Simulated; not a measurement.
# IrAuO2 at 2 levels of theory: results, times and hardware

The system is a crystal of composition IrAuO2. A run at the r²SCAN+U level (4 atoms, 6×6×6 k mesh) finished in 20 s, on 4 threads of an Arm Neoverse V1. Every run below took under a minute.

Cell: 4 atoms, space group R-3m, edges of 7.096 Å, angles of 29.3°, 18.98 Å³ per atom. Single points with forces, stress and populations, run with an electronic-structure code. Settings: a 6×6×6 k mesh; spin-polarised.

| Method | Basis | Gap (eV) | Pressure (GPa) | Largest force (eV/Å) | Net moment (μB) | Wall time | Hardware | Notes |
| --- | --- | --- | --- | --- | --- | --- | --- | --- |
| PBE+U | PAW, 420 eV | none | −14.8 | 0.100 | 2.00 | 5.1 s | 2 threads, Intel Xeon Platinum 8488C (Sapphire Rapids) | U = 8 eV on Ir |
| r²SCAN+U | PAW, 500 eV | 0.76 | −30.1 | 1.904 | 0.00 | 20 s | 4 threads, Arm Neoverse V1 | U = 1 eV on Ir |

No ratio is drawn from the two times, since the runs differ in hardware and settings.

The r²SCAN+U run was launched with `dft run input.yaml --threads 4 --pin off --max-ram 6144MiB --backend cpu --events-out ev --progress --plain --runs-dir out`.

Times are wall-clock times, each measured once on a shared host, where other jobs can slow it. The program was a development build of December 2026, and later builds may differ in speed. Gaps are read on the k mesh, which can miss the band edges. Some runs may not have reached the lowest state. Results belong to these settings; their convergence is not shown here.
